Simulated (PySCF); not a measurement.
# C6H8BNO3: results and run times by method

C6H8BNO3 (SMILES CC(=O)c1[nH]ccc1B(O)O) has 19 atoms, and is taken here as neutral and with spin multiplicity 1. A run at the PBE0/def2-SVP level (194 basis functions) needed 13 s in PySCF, on 1 thread of an Intel Xeon 6975P-C (Granite Rapids).

Neighbour distances include: C–O 1.22 Å, C–N 1.34 to 1.37 Å, B–O 1.36 Å, C–C 1.37 to 1.50 Å. NMR calculation, computed with PySCF 2.14.0 (with in-house routines). Settings: 6-31G* (170 functions); density fitting. mPW1PW91 took 22 s on 1 thread of an Intel Xeon 6975P-C (Granite Rapids). Result: mean C shielding 82.9 ppm, mean H shielding 27.93 ppm, HOMO–LUMO gap 5.36 eV.

The geometry is the same as above. Single point, run with PySCF 2.14.0 (with in-house routines). Settings: def2-SVP (194 functions); density fitting. PBE0 took 13 s on 1 thread of an Intel Xeon 6975P-C (Granite Rapids). Result: energy −537.85286 hartree, HOMO–LUMO gap 5.39 eV, dipole 3.97 D.

Each time is the wall time of a single run on a shared host, where other jobs can slow it. The results hold for the settings shown, and need not be converged.
